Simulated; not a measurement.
# Timings for C2H4MgO: r²SCAN and PBE0

C2H4MgO has 8 atoms, and is taken here as neutral and with spin multiplicity 3, which need not be its ground state. A run at the PBE0/def2-TZVPD level (185 basis functions) took 8.1 s, on 1 thread of an Intel Xeon 6975P-C (Granite Rapids).

Neighbour distances include: Mg–O 1.94 Å, Mg–C 2.43 to 2.57 Å, C–O 1.31 Å, C–C 1.36 Å. Single point, run with an electronic-structure code. Settings: def2-TZVPD (185 functions); unrestricted. PBE0 took 8.1 s on 1 thread of an Intel Xeon 6975P-C (Granite Rapids). Result: energy −353.55125 hartree.

Another geometry was used too. Neighbour distances include: Mg–O 1.84 Å, Mg–C 2.28 to 2.41 Å, C–O 1.29 Å, C–C 1.35 Å. Single point, run with an electronic-structure code. Settings: def2-SVP (80 functions); unrestricted; no search from other starts. r²SCAN-D4 took 2.3 s on 1 thread of an Intel Xeon 6975P-C (Granite Rapids). Result: energy −353.45407 hartree.

The PBE0/def2-TZVPD run was launched with `dft run input.yaml --threads 1 --pin off --max-ram 2610MiB --events-out events.jsonl --progress --plain --runs-dir runs`.

Each time is the wall time of a single run on a shared host, where other jobs can slow it. The program was a development build of December 2026, and later builds may differ in speed. Unless noted, its times include a search for a lower state from other starts. Results belong to these settings; their convergence is not shown here.
